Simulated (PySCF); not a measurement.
# C5H8O3: results and run times by method

C5H8O3 (SMILES CCOC(=O)C1CO1) has 16 atoms, and is taken here as neutral and with spin multiplicity 1. An NMR calculation at the HSE06/pcSseg-1 level (176 basis functions) finished in 38 s in PySCF, on 1 thread of an Arm Neoverse V2. Every run below took under a minute.

Neighbour distances: C–O 1.20 to 1.43 Å, C–C 1.47 to 1.52 Å, C–H 1.08 to 1.09 Å. NMR calculations, run with PySCF 2.14.0 (with in-house routines). Settings: density fitting.
- KT2 (pcseg-1, 152 functions; also field gradients): 24 s on 1 thread of an Arm Neoverse V2; mean C shielding 126.3 ppm, mean H shielding 29.05 ppm, HOMO–LUMO gap 5.14 eV
- HSE06 (pcSseg-1, 176 functions): 38 s on 1 thread of an Arm Neoverse V2; mean C shielding 116.0 ppm, mean H shielding 29.02 ppm, HOMO–LUMO gap 6.85 eV
- PBE0 (pcSseg-1, 176 functions): 38 s on 1 thread of an AMD EPYC; mean C shielding 116.9 ppm, mean H shielding 29.02 ppm, HOMO–LUMO gap 7.65 eV

No ratio to KT2/pcseg-1 is drawn for HSE06/pcSseg-1 or PBE0/pcSseg-1, since the runs differ in hardware or settings.

Times are wall-clock times, each measured once on a shared host, where other jobs can slow it. The results hold for the settings shown, and need not be converged.
